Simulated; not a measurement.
# What HSE06 and PBE-QIDH cost for CH5FSeSi

CH5FSeSi (SMILES C[Se][SiH2]F) has 9 atoms, and is taken here as neutral and with spin multiplicity 3, which need not be its ground state. A run at the PBE-QIDH/pcseg-2 level (207 basis functions) finished in 12 s, on 4 threads of an Arm Neoverse V1. Every run below took under a minute.

Neighbour distances include: Si–Se 2.26 Å, C–Se 1.96 Å, Si–F 1.60 Å, Si–H 1.48 Å. Single points, computed with an electronic-structure code. Each one ran with 4 threads of an Arm Neoverse V1.

| Method | Basis | Energy (hartree) | Dipole (D) | Wall time | Notes |
| --- | --- | --- | --- | --- | --- |
| HSE06-D4 | def2-mTZVPP (131 functions) | −2831.41919 | 2.48 | 12 s | restricted open-shell; also forces |
| PBE-QIDH | pcseg-2 (207 functions) | −2831.01780 | – | 12 s | 16 frozen orbitals; unrestricted |

No cost ratio is given, since the runs differ in settings.

The PBE-QIDH/pcseg-2 run was launched with `dft run in.yaml --threads 4 --pin off --events-out ev --progress --plain --max-ram 10444MiB`.

Times are wall-clock times, each measured once on a shared host, where other jobs can slow it. The program was a development build of December 2026, and later builds may differ in speed. Unless noted, its times include a search for a lower state from other starts. The results hold for the settings shown, and need not be converged.
